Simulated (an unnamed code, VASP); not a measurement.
SiC at 6 levels of theory: results, times and hardware

The system is a slab of composition SiC. A run at the HSE06 level (2 atoms, 6×6×1 k mesh) finished in 37 s in the unnamed code, on one NVIDIA H100 GPU and 2 threads of an AMD EPYC 7R13 (Zen 3).

Cell: 2 atoms, edges of 3.078, 3.078 and 24.600 Å, angles of 90°, 90° and 120°. Single points with forces, stress and bands on a path, run with the unnamed code. Settings: no spin polarisation.

Method  Basis        k mesh   Gap (eV)  Wall time  Hardware                                            Notes
PBE     PAW, 420 eV  12×12×1  2.58      3.0 s      2 threads, AMD EPYC 7R13 (Zen 3)
r²SCAN  PAW, 500 eV  12×12×1  2.87      4.7 s      2 threads, AMD EPYC 7R13 (Zen 3)
HF      PAW, 420 eV  6×6×1    7.67      64 s       1 × NVIDIA H100 + 2 threads, AMD EPYC 7R13 (Zen 3)
HSE06   PAW, 420 eV  6×6×1    3.38      37 s       1 × NVIDIA H100 + 2 threads, AMD EPYC 7R13 (Zen 3)
PBE0    PAW, 420 eV  6×6×1    4.08      56 s       1 × NVIDIA H100 + 2 threads, AMD EPYC 7R13 (Zen 3)  also fields on a grid

No ratio to PBE is drawn for r²SCAN, HSE06 or PBE0, since the runs differ in hardware or settings.

The cell is the same as above. Single points with forces and stress, computed with VASP 6.6.1. Settings: no spin polarisation.

Method  Basis                k mesh  Gap (eV)  Hardware
PBE     PAW (C, Si), 520 eV  6×6×1   2.57      1 MPI rank, Intel Xeon Platinum 8481C (Sapphire Rapids)
r²SCAN  PAW (C, Si), 580 eV  9×9×1   2.90      1 MPI rank, Intel Xeon Platinum 8481C (Sapphire Rapids)
HSE06   PAW (C, Si), 520 eV  6×6×1   3.37      1 MPI rank, Intel Xeon (Emerald Rapids)

The gap is 0.80 eV wider with HSE06 than with PBE.

The starting cell is the same as above. Relaxation of the atoms and part of the cell, computed with the unnamed code. Settings: plane waves to 420 eV with PAW; a 6×6×1 k mesh; no spin polarisation. HSE06 took 88 s on one NVIDIA H100 GPU and 2 threads of an AMD EPYC 7R13 (Zen 3). Result: gap 3.39 eV.

Another structure of this composition, at the start: 2 atoms, edges of 3.097, 3.097 and 24.600 Å, angles of 90°, 90° and 120°. Relaxations of the atoms and part of the cell, computed with the unnamed code. Settings: a 12×12×1 k mesh; no spin polarisation. Each one ran with one NVIDIA H100 GPU and 2 threads of an AMD EPYC 7R13 (Zen 3).

Method  Basis        Gap (eV)  Wall time  Notes
PBEsol  PAW, 420 eV  2.53      10 s       also fields on a grid
r²SCAN  PAW, 500 eV  2.87      16 s

No ratio is drawn from the two times, since the runs differ in settings.

Each step of the HSE06 (VASP) run was launched with:
    mpirun -np 1 vasp_std > vasp.out

Each time is the wall time of a single run on a host shared with other jobs, which makes it rough. Other jobs may have used the GPU too. The unnamed code was a development build of December 2026, and later builds may differ in speed. Gaps lie between the cell's highest filled and lowest empty level on the k mesh. The results hold for the settings shown, and need not be converged.
